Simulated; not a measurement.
# The cost of calculations on C3H6O2

C3H6O2 has 11 atoms, and is taken here with a charge of +1 and with spin multiplicity 2. A run at the B2PLYP/def2-TZVPP level finished in 8.2 s, on 4 threads of an Arm Neoverse V2. Every run below took under a minute.

Neighbour distances: C–O 1.20 to 1.44 Å, C–C 1.51 Å, C–H 1.09 to 1.10 Å. Single points, run with an electronic-structure code. Settings: def2-TZVPP; unrestricted. Each one ran with 4 threads of an Arm Neoverse V2.

| Method | Energy (hartree) | Wall time | Notes |
| --- | --- | --- | --- |
| PBE-D4 | −267.80113 | 6.6 s |  |
| r²SCAN-D4 | −267.96309 | 10 s |  |
| B3LYP-D4 | −268.11342 | 9.9 s |  |
| PBE0-D4 | −267.80026 | 9.0 s |  |
| ωB97M-V | −267.99122 | 27 s |  |
| B2PLYP | −267.88898 | 8.2 s | 5 frozen orbitals |

No ratio to PBE-D4 is drawn for the higher levels, because of searches for a lower state.

The B2PLYP run was launched with `dft run input.yaml --threads 4 --pin off --max-ram 10240MiB --backend cpu --events-out ev --progress --plain --runs-dir out`.

Times are wall-clock times, each measured once on a shared host, where other jobs can slow it. The times of the program are those of a development build of December 2026. Unless noted, its times include a search for a lower state from other starts. Results belong to these settings; their convergence is not shown here.
